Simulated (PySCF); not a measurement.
# C11H17ClSeSi at 2 levels of theory: results, times and hardware

C11H17ClSeSi (SMILES CCCC[Se][Si](C)(Cl)c1ccccc1) has 31 atoms, and is taken here as neutral and with spin multiplicity 1. An NMR calculation at the PBE0/pcSseg-2 level (783 basis functions) needed 70 s in PySCF, on 4 threads of an Arm Neoverse V1.

Neighbour distances include: Si–Se 2.27 Å, C–Se 1.98 Å, Si–Cl 2.09 Å, Si–C 1.86 to 1.88 Å. NMR calculations, computed with PySCF 2.14.0 (with in-house routines). Settings: pcSseg-2 (783 functions); density fitting. Each run used 4 threads of an Arm Neoverse V1.

| Method | Mean C shielding (ppm) | Mean H shielding (ppm) | HOMO–LUMO gap (eV) | Wall time |
| --- | --- | --- | --- | --- |
| KT3 | 99.2 | 28.41 | 3.74 | 32 s |
| PBE0 | 96.0 | 28.28 | 5.58 | 70 s |

No ratio is drawn from the two times, since the runs differ in settings.

Each time is the wall time of a single run on a shared host, where other jobs can slow it. Results belong to these settings; their convergence is not shown here.
